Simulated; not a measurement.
# Timings for Ti9: PBE, r²SCAN and more

The system is a slab of composition Ti9. A run at the r²SCAN level (9 atoms, 16×16×1 k mesh) needed 21 s, on 8 threads of an Intel Xeon 6975P-C (Granite Rapids).

Cell: 9 atoms, edges of 2.951, 2.951 and 61.272 Å, angles of 90°, 90° and 120°. Single points, computed with an electronic-structure code. Settings: a 16×16×1 k mesh; no spin polarisation. Each run used 8 threads of an Intel Xeon 6975P-C (Granite Rapids).
- LDA (plane waves to 420 eV with PAW): 8.0 s; no gap
- PBE (plane waves to 420 eV with PAW): 8.0 s; no gap
- r²SCAN (plane waves to 500 eV with PAW; also fields on a grid): 21 s; no gap

No ratio to PBE is drawn for r²SCAN, since the runs differ in settings.

Another structure of this composition, at the start: 9 atoms, edges of 2.816, 4.599 and 25.620 Å, angles of 90°. Relaxation of the atoms, computed with an electronic-structure code. Settings: plane waves to 500 eV with PAW; a 12×8×1 k mesh; no spin polarisation. r²SCAN took 14 min on 2 threads of an Intel Xeon Platinum 8488C (Sapphire Rapids). Result: no gap.

The r²SCAN (single point) run was launched with `dft run input.yaml --threads 8 --pin off --max-ram 24576MiB --backend cpu --events-out ev --progress --plain --runs-dir out`.

Times are wall-clock times, each measured once on a host shared with other jobs, which makes it rough. The times of the program are those of a development build of December 2026. The results hold for the settings shown, and need not be converged.
